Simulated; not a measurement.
# Timings for AlSiNHO: HF and r²SCAN

AlSiNHO (SMILES [N]=[SiH][O][Al]) has 5 atoms, and is taken here as neutral and with spin multiplicity 2. A run at the r²SCAN-D4/def2-SVP level (69 basis functions) finished in 6.6 s, on 1 thread of an Intel Xeon at 2.5 GHz (Skylake/Cascade Lake). Every run below took under ten seconds.

Neighbour distances: Si–O 1.69 Å, Al–O 1.63 Å, Si–N 1.60 Å, Si–H 1.45 Å. Single points, computed with an electronic-structure code. Settings: unrestricted. Each one ran with 1 thread of an Intel Xeon at 2.5 GHz (Skylake/Cascade Lake).

| Method | Basis | Energy (hartree) | Wall time | Notes |
| --- | --- | --- | --- | --- |
| r²SCAN-D4 | def2-SVP (69 functions) | −662.06675 | 6.6 s | no search from other starts |
| HF | STO-3G (29 functions) | −652.69839 | 3.3 s |  |

No ratio is drawn from the two times, since the runs differ in settings. ⟨S²⟩ of the unrestricted determinant reaches 1.27, against 0.75 for a pure spin state.

The r²SCAN-D4/def2-SVP run was launched with `dft run input.yaml --threads 1 --pin off --max-ram 2610MiB --events-out events.jsonl --progress --plain --runs-dir runs`.

Times are wall-clock times, each measured once on a shared host, where other jobs can slow it. The times of the program are those of a development build of December 2026. Unless noted, its times include a search for a lower state from other starts. The results hold for the settings shown, and need not be converged.
